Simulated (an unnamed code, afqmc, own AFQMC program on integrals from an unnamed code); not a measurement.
CH3FSW: results and run times by method

CH3FSW has 7 atoms, and is taken here as neutral and with spin multiplicity 1. A run at the CCSD(T)/def2-QZVPP level (355 basis functions) needed 21 s in the unnamed code, on one NVIDIA H100 GPU and 1 thread of an AMD EPYC 7R13 (Zen 3).

Neighbour distances include: W–S 2.10 Å, W–F 1.85 Å, W–C 2.00 Å, W–H 2.09 Å. Single points, computed with the unnamed code. Settings: core potential. Each run used one NVIDIA H100 GPU and 1 thread of an AMD EPYC 7R13 (Zen 3).

Method   Basis                       Energy (hartree)  Correlation energy (hartree)  Wall time  Notes
PBE      def2-TZVP (157 functions)   −604.89410        –                             6.5 s      unrestricted
r²SCAN   def2-TZVP (157 functions)   −605.11339        –                             11 s       unrestricted
HF       def2-SVP (93 functions)     −602.75319        –                             6.0 s      unrestricted
B3LYP    def2-TZVP (157 functions)   −605.21026        –                             12 s       unrestricted
PBE0     def2-TZVP (157 functions)   −604.86639        –                             9.5 s      unrestricted
ωB97M-V  def2-TZVP (157 functions)   −604.99651        –                             15 s       unrestricted
B2PLYP   def2-TZVP (157 functions)   −604.74885        –                             12 s       11 frozen orbitals; unrestricted
CCSD(T)  def2-TZVPP (202 functions)  −603.96673        −0.88019                      12 s       11 frozen orbitals
CCSD(T)  def2-QZVPP (355 functions)  −604.04305        −0.93743                      21 s       11 frozen orbitals

No ratio to PBE/def2-TZVP is drawn for the higher levels, because of different settings or searches for a lower state. ⟨S²⟩ of the unrestricted determinant reaches 0.46, against 0.00 for a pure spin state.

The geometry is the same as above. Single point, run with afqmc (an in-house AFQMC program). Settings: def2-SVP (93 functions); unrestricted; 26 correlated electrons; integrals made beforehand. AFQMC/CISD (phaseless, with the CISD trial state; statistical error 0.65 millihartree) result: energy −603.45119 hartree.

The CCSD(T)/def2-QZVPP run was launched with:
    dft run in.yaml --threads 1 --pin off --events-out ev --progress --plain --max-ram 24576MiB --backend cuda --devices 0, --max-vram 18GiB

Each time is the wall time of a single run on a host shared with other jobs, which makes it rough. Other jobs may have used the GPU too. The unnamed code was a development build of December 2026, and later builds may differ in speed. Unless noted, its times include a search for a lower state from other starts. The results hold for the settings shown, and need not be converged.
